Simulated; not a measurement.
# Timings for LuPtSb: PBE and r²SCAN

The system is a crystal of composition LuPtSb. A relaxation of cell and atoms at the r²SCAN level (3 atoms, 12×12×12 k mesh) finished in 3.4 min, on 1 thread of an Arm Neoverse V2. Every run below took under five minutes.

Starting cell: 3 atoms, space group F-43m, edges of 4.632 Å, angles of 60°, 23.43 Å³ per atom. Relaxations of cell and atoms, run with an electronic-structure code. Settings: a 12×12×12 k mesh; no spin polarisation.
- PBE (plane waves to 420 eV with PAW): 1.7 min on 1 thread of an Arm Neoverse V1; relaxed volume 23.35 Å³/atom, no gap
- r²SCAN (plane waves to 500 eV with PAW): 3.4 min on 1 thread of an Arm Neoverse V2; relaxed volume 22.82 Å³/atom, gap 0.13 eV

No ratio is drawn from the two times, since the runs differ in hardware and settings.

The r²SCAN run was launched with `dft run input.yaml --threads 1 --pin off --max-ram 2560MiB --backend cpu --events-out ev --progress --plain --runs-dir out`.

Times are wall-clock times, each measured once on a shared host, where other jobs can slow it. The program was a development build of December 2026, and later builds may differ in speed. Gaps are read on the k mesh, which can miss the band edges. Results belong to these settings; their convergence is not shown here.
